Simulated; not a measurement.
# C38H76O19 at 2 levels of theory: results, times and hardware

C38H76O19 (SMILES C1COCCOCCOCCOCCOCCOCCOCCOCCOCCOCCOCCOCCOCCOCCOCCOCCOCCOCCO1) has 133 atoms, and is taken here as neutral and with spin multiplicity 3, which need not be its ground state. A run at the PBE0-D4/def2-TZVP level (2223 basis functions) took 55 s, on one NVIDIA H100 GPU and 11 threads of an AMD EPYC 7R13 (Zen 3). Every run below took under a minute.

Neighbour distances: C–O 1.40 to 1.41 Å, C–C 1.51 to 1.53 Å, C–H 1.10 to 1.11 Å. Single points, run with an electronic-structure code. Settings: def2-TZVP (2223 functions); unrestricted; no search from other starts; density fitting. Each one ran with one NVIDIA H100 GPU and 11 threads of an AMD EPYC 7R13 (Zen 3).

| Method | Energy (hartree) | Wall time | Notes |
| --- | --- | --- | --- |
| PBE-D4 | −2920.26610 | 36 s | started from an earlier run |
| PBE0-D4 | −2920.42969 | 55 s |  |

No ratio is drawn from the two times, since the runs differ in settings.

The PBE0-D4 run was launched with `dft run in.yaml --threads 11 --pin off --events-out ev --progress --plain --max-ram 120832MiB --backend cuda --devices 0, --max-vram 75GiB`.

Each time is the wall time of a single run on a shared host, where other jobs can slow it. The times of the program are those of a development build of December 2026. Results belong to these settings; their convergence is not shown here.
